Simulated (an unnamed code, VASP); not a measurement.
# What PBE and HSE06 cost for YAg

The system is a crystal of composition YAg. A run at the HSE06 level (2 atoms, 3×3×3 k mesh) finished in 73 s in VASP, with 1 MPI rank on an AMD EPYC 9R14 (Zen 4).

Cell: 2 atoms, space group Pm-3m, edges of 3.670 Å, angles of 90°, 24.72 Å³ per atom. Single point, computed with VASP 6.6.1. Settings: plane waves to 400 eV with PAW (Ag, Y_sv); a 3×3×3 k mesh; no spin polarisation. HSE06 took 73 s with 1 MPI rank on an AMD EPYC 9R14 (Zen 4). Result: no gap, pressure −1.1 GPa.

The time of HSE06 includes a first step with PBE, which took 3.6 s.

Starting cell: 2 atoms, space group Pm-3m, edges of 3.625 Å, angles of 90°, 23.82 Å³ per atom. Relaxation of cell and atoms, run with the unnamed code. Settings: plane waves to 420 eV with PAW; a 16×16×16 k mesh; no spin polarisation; PBE. Result: relaxed volume 24.20 Å³/atom, no gap.

Each step of the HSE06 run was launched with `mpirun -np 1 vasp_std > vasp.out`.

Times are wall-clock times, each measured once on a shared host, where other jobs can slow it. The 3×3×3 mesh is coarse, and a denser one would cost more. Results belong to these settings; their convergence is not shown here.
